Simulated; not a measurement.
What PBE and CCSD(T) cost for OI

OI (SMILES [O]I) has 2 atoms, and is taken here as neutral and with spin multiplicity 2. A run at the CCSD(T)/def2-QZVPP level (139 basis functions) finished in 44 s, on one NVIDIA H100 GPU and 2 threads of an AMD EPYC 7R13 (Zen 3). Every run below took under a minute.

Neighbour distances: O–I 1.87 Å. Single points, computed with an electronic-structure code. Settings: unrestricted; core potential.

Method      Basis                       Energy (hartree)  Correlation energy (hartree)  Dipole (D)  Wall time  Hardware                                            Notes
BLYP-D4     def2-TZVPP (81 functions)   −372.82521        –                             –           1.6 s      2 threads, AMD EPYC 7R13 (Zen 3)
revPBE-D4   def2-TZVPP (81 functions)   −372.90209        –                             –           1.2 s      2 threads, AMD EPYC 7R13 (Zen 3)
B97M-V      def2-TZVPP (81 functions)   −372.83571        –                             –           3.7 s      2 threads, AMD EPYC 7R13 (Zen 3)
r²SCAN-D4   def2-TZVPP (81 functions)   −372.95312        –                             2.35        2.8 s      2 threads, AMD EPYC 7R13 (Zen 3)                    also forces
HSE06-D4    def2-TZVPP (81 functions)   −372.79949        –                             –           1.3 s      2 threads, AMD EPYC 7R13 (Zen 3)
PBE0-D4     def2-TZVPP (81 functions)   −372.80413        –                             –           1.2 s      2 threads, AMD EPYC 7R13 (Zen 3)
r²SCAN0-D4  def2-TZVPP (81 functions)   −372.90841        –                             –           2.1 s      2 threads, AMD EPYC 7R13 (Zen 3)
PBE-QIDH    def2-TZVPP (81 functions)   −372.62831        –                             –           2.1 s      2 threads, AMD EPYC 7R13 (Zen 3)                    5 frozen orbitals
RPA@PBE     def2-TZVPP (81 functions)   −372.39314        −0.96833                      –           2.0 s      2 threads, AMD EPYC 7R13 (Zen 3)                    5 frozen orbitals
CCSD(T)     def2-TZVPP (81 functions)   −372.17029        −0.69795                      –           9.5 s      2 threads, AMD EPYC 7R13 (Zen 3)                    5 frozen orbitals
CCSD(T)     def2-QZVPP (139 functions)  −372.34979        −0.87107                      –           44 s       1 × NVIDIA H100 + 2 threads, AMD EPYC 7R13 (Zen 3)  5 frozen orbitals

No ratio to BLYP-D4/def2-TZVPP is drawn for the higher levels, because of different hardware or settings or searches for a lower state. A busy host probably lengthened the run of CCSD(T)/def2-QZVPP.

Neighbour distances at the start: O–I 1.87 Å. Geometry optimisations, computed with an electronic-structure code. Settings: def2-TZVPP (81 functions); unrestricted; core potential.

Method     Energy (hartree)  Correlation energy (hartree)  Dipole (D)  Wall time  Hardware                                       Notes
PBE-D4     −372.79295        –                             2.50        4.9 s      2 threads, Arm Neoverse V1
r²SCAN-D4  −372.95318        –                             2.35        9.3 s      2 threads, Arm Neoverse V1
B3LYP-D4   −372.96965        –                             2.47        5.9 s      2 threads, Arm Neoverse V1
MP2        −372.15891        −0.68639                      –           31 s       1 thread, Intel Xeon Platinum 8175M (Skylake)  5 frozen orbitals

No ratio to PBE-D4 is drawn for r²SCAN-D4, B3LYP-D4 or MP2, because of different hardware or settings or possibly different numbers of steps.

The CCSD(T)/def2-QZVPP run was launched with:
    dft run in.yaml --threads 2 --pin off --events-out ev --progress --plain --max-ram 32768MiB --backend cuda --devices 0, --max-vram 18GiB

Each time is the wall time of a single run on a host shared with other jobs, which makes it rough. Other jobs may have used the GPU too. The times of the program are those of a development build of December 2026. Unless noted, its times include a search for a lower state from other starts. The results hold for the settings shown, and need not be converged.
